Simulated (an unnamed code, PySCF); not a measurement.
C4H8Ge: results and run times by method

C4H8Ge (SMILES C=C[C](=C)[GeH3]) has 13 atoms, and is taken here as neutral and with spin multiplicity 1. A run at the CCSD(T)/def2-SVP level (128 basis functions) finished in the unnamed code, on 2 threads of an AMD EPYC (Zen 3).

Neighbour distances: Ge–C 1.95 Å, C–C 1.34 to 1.46 Å, Ge–H 1.54 Å, C–H 1.09 to 1.10 Å. NMR calculations, computed with PySCF 2.14.0 (with in-house routines). Settings: pcSseg-1 (149 functions); density fitting. Each one ran with 1 thread of an Arm Neoverse V2.

Method     Mean C shielding (ppm)  Mean H shielding (ppm)  HOMO–LUMO gap (eV)  Wall time
BP86       39.4                    25.99                   3.99                20 s
PBE        39.7                    25.94                   3.99                20 s
B3LYP      37.2                    26.21                   5.51                15 s
CAM-B3LYP  38.0                    26.12                   8.27                20 s
PBE0       42.7                    26.00                   5.91                15 s

On like hardware and at like settings, PBE0 took about 0.73 times as long as PBE. A ratio under one can come from fewer iterations or a quieter host.

Another geometry was used too. Neighbour distances: Ge–C 1.96 Å, C–C 1.35 to 1.46 Å, Ge–H 1.53 to 1.54 Å, C–H 1.09 to 1.10 Å. Single points, computed with the unnamed code. Each run used 2 threads of an AMD EPYC (Zen 3).

Method   Basis                       Energy (hartree)  Correlation energy (hartree)  Notes
MP2      def2-TZVPP (284 functions)  −2232.41460       −0.91391                      13 frozen orbitals
CCSD(T)  def2-SVP (128 functions)    −2231.91719       −0.85154                      13 frozen orbitals

Another geometry was used too. Neighbour distances: Ge–C 1.96 Å, C–C 1.33 to 1.45 Å, Ge–H 1.49 to 1.50 Å, C–H 1.08 Å. Single point, computed with the unnamed code. Settings: def2-SVP (128 functions); no search from other starts. r²SCAN-D4 result: energy −2233.70183 hartree.

The CCSD(T)/def2-SVP run was launched with:
    dft run input.yaml --threads 2 --pin off --max-ram 5220MiB --events-out events.jsonl --progress --plain --runs-dir runs

Times are wall-clock times, each measured once on a shared host, where other jobs can slow it. The unnamed code was a development build of December 2026. The results hold for the settings shown, and need not be converged.
